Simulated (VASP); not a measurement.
# LiGeSi: results and run times by method

The system is a crystal of composition LiGeSi. A run at the r²SCAN level (6 atoms, 9×9×5 k mesh) took 38 min in VASP, with 1 MPI rank on an Intel Xeon.

Cell: 6 atoms, space group P6_3mc, edges of 4.142, 4.142 and 6.730 Å, angles of 90°, 90° and 120°, 16.67 Å³ per atom. Single point with forces and stress, computed with VASP 6.6.1. Settings: plane waves to 830 eV with PAW (Ge_d, Li_sv, Si); a 9×9×5 k mesh; no spin polarisation. r²SCAN took 38 min with 1 MPI rank on an Intel Xeon. Result: no gap, pressure 2.2 GPa, largest force 0.192 eV/Å.

The time of r²SCAN includes a first step with PBE, which took 6.1 min.

Another cell: 6 atoms, space group P6_3mc, edges of 4.099, 4.099 and 6.659 Å, angles of 90°, 90° and 120°, 16.15 Å³ per atom. Single point with forces and stress, run with VASP 6.6.1. Settings: plane waves to 750 eV with PAW (Ge_d, Li_sv, Si); a 10×10×5 k mesh; no spin polarisation. PBEsol took 5.2 min with 1 MPI rank on an Intel Xeon (Emerald Rapids). Result: no gap, pressure 3.6 GPa, largest force 0.258 eV/Å.

Each step of the r²SCAN run was launched with `mpirun -np 1 vasp_std > vasp.out`.

Each time is the wall time of a single run on a host shared with other jobs, which makes it rough. The results hold for the settings shown, and need not be converged.
